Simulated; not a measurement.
# What r²SCAN and CCSD(T) cost for Si3H4

Si3H4 (SMILES [SiH-]=[Si][SiH3]) has 7 atoms, and is taken here with a charge of −1 and with spin multiplicity 2. A run at the CCSD(T)/def2-SVPD level (104 basis functions) took 17 s, on 2 threads of an Intel Xeon 6975P-C (Granite Rapids). Every run below took under a minute.

Neighbour distances: Si–Si 2.19 to 2.37 Å, Si–H 1.51 to 1.54 Å. Single points, run with an electronic-structure code. Settings: unrestricted. Each one ran with 2 threads of an Intel Xeon 6975P-C (Granite Rapids).
- PBE0 (def2-TZVPD, 165 functions; also forces): 6.3 s; energy −870.50446 hartree
- MP2 (def2-TZVPPD, 212 functions; 15 frozen orbitals): 29 s; energy −869.43716 hartree, correlation energy −0.34444 hartree
- CCSD(T) (def2-SVPD, 104 functions; 15 frozen orbitals): 17 s; energy −869.16588 hartree, correlation energy −0.37166 hartree

No ratio to PBE0/def2-TZVPD is drawn for MP2/def2-TZVPPD or CCSD(T)/def2-SVPD, since the runs differ in settings. ⟨S²⟩ of the unrestricted determinant reaches 1.30, against 0.75 for a pure spin state. The T1 diagnostic reaches 0.067, so coupled cluster is less dependable here than usual.

Another geometry was used too. Neighbour distances: Si–Si 2.22 to 2.23 Å, Si–H 1.50 to 1.54 Å. Single point, run with an electronic-structure code. Settings: def2-SVPD (104 functions); unrestricted; no search from other starts. r²SCAN-D4 took 3.0 s on 2 threads of an Intel Xeon 6975P-C (Granite Rapids). Result: energy −870.49111 hartree.

The CCSD(T)/def2-SVPD run was launched with `dft run input.yaml --threads 2 --pin off --max-ram 4350MiB --events-out events.jsonl --progress --plain --runs-dir runs`.

Each time is the wall time of a single run on a shared host, where other jobs can slow it. The times of the program are those of a development build of December 2026. Unless noted, its times include a search for a lower state from other starts. Results belong to these settings; their convergence is not shown here.
